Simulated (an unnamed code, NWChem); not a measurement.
# The cost of calculations on Si2H6OF2

Si2H6OF2 has 11 atoms, and is taken here as neutral and with spin multiplicity 1. A geometry optimisation at the BHLYP-D4/def2-SVP level (108 basis functions) took 41 s in the unnamed code, on 4 threads of an Arm Neoverse V1.

Neighbour distances at the start: Si–F 1.59 to 1.60 Å, Si–O 1.63 Å, Si–H 1.46 to 1.48 Å, O–H 0.95 Å. No bond of normal length joins SiH2OF2 and SiH4, which come within 1.88 Å. Geometry optimisation, run with the unnamed code. Settings: def2-SVP (108 functions). BHLYP-D4 took 41 s on 4 threads of an Arm Neoverse V1. Result: energy −857.15166 hartree, dipole 1.13 D.

Another geometry was used too. Neighbour distances: Si–F 1.58 Å, Si–O 1.61 Å, Si–H 1.46 to 1.48 Å, O–H 0.96 Å. No bond of normal length joins SiH2OF2 and SiH4, which come within 2.42 Å. Single point, run with NWChem 7.3.0. Settings: 6-311+G**, TPSS. Result: energy −857.82882 hartree.

The BHLYP-D4/def2-SVP run was launched with `dft run input.yaml --threads 4 --pin off --max-ram 5120MiB --backend cpu --events-out ev --progress --plain --runs-dir out`.

Each time is the wall time of a single run on a host shared with other jobs, which makes it rough. The unnamed code was a development build of December 2026, and later builds may differ in speed. Unless noted, its times include a search for a lower state from other starts. Results belong to these settings; their convergence is not shown here.
